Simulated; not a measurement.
# The cost of calculations on Al49N47

The system is a supercell of composition Al49N47 with a charge of +1 per cell. A run at the HSE06 level (96 atoms, 1×1×1 shifted k mesh) needed 3.2 min, on 8 threads of an AMD EPYC 9R45 (Zen 5), building on an earlier run.

Cell: 96 atoms, edges of 10.842, 10.842 and 10.035 Å, angles of 90°, 90° and 120°, 10.64 Å³ per atom. Single points with forces, run with an electronic-structure code. Settings: a 1×1×1 shifted k mesh; spin-polarised; total moment held. Each run used 8 threads of an AMD EPYC 9R45 (Zen 5).

| Method | Basis | Gap (eV) | Largest force (eV/Å) | Net moment (μB) | Wall time | Notes |
| --- | --- | --- | --- | --- | --- | --- |
| PBE | PAW (an earlier set), 420 eV | 0.59 | 0.015 | 1.00 | 4.2 s | started from an earlier run |
| r²SCAN | PAW (an earlier set), 500 eV | 1.16 | 0.104 | 1.00 | 28 s |  |
| HSE06 | PAW (an earlier set), 420 eV | 1.51 | 0.192 | 1.00 | 3.2 min | started from an earlier run; also populations, field gradients and analysis of states |

No ratio to PBE is drawn for r²SCAN or HSE06, since the runs differ in settings. From PBE to HSE06 the gap goes from 0.59 to 1.51 eV.

The HSE06 run was launched with `dft run input.yaml --threads 8 --pin off --max-ram 19783MiB --backend cpu --events-out ev --progress --plain --runs-dir out`.

Each time is the wall time of a single run on a host shared with other jobs, which makes it rough. The times of the program are those of a development build of December 2026. With spin, its times can include a search for a lower state. Gaps lie between the cell's highest filled and lowest empty level on the k mesh. Results belong to these settings; their convergence is not shown here.
